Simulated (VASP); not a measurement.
TmAu: results and run times by method

The system is a crystal of composition TmAu. A run at the r²SCAN level (2 atoms, 9×9×9 k mesh) needed 16 min in VASP, with 1 MPI rank on an AMD EPYC 7R43 (Zen 3).

Cell: 2 atoms, space group Pm-3m, edges of 3.516 Å, angles of 90°, 21.73 Å³ per atom. Single points with populations, computed with VASP 6.6.1. Settings: a 9×9×9 k mesh; spin-polarised.

Method  Basis                 Gap (eV)  Pressure (GPa)  Net moment (μB)  Wall time  Hardware                                         Notes
PBE     PAW (Au, Tm), 600 eV  none      6.4             1.35             2.5 min    1 MPI rank, Intel Xeon 6975P-C (Granite Rapids)
r²SCAN  PAW (Au, Tm), 520 eV  none      3.5             1.54             16 min     1 MPI rank, AMD EPYC 7R43 (Zen 3)                also field gradients

No cost ratio is given, since the runs differ in hardware and settings. The time of r²SCAN includes a first step with PBE, which took 3.8 min.

Each step of the r²SCAN run was launched with:
    mpirun -np 1 vasp_std > vasp.out

Times are wall-clock times, each measured once on a host shared with other jobs, which makes it rough. Some runs may not have reached the lowest state. The results hold for the settings shown, and need not be converged.
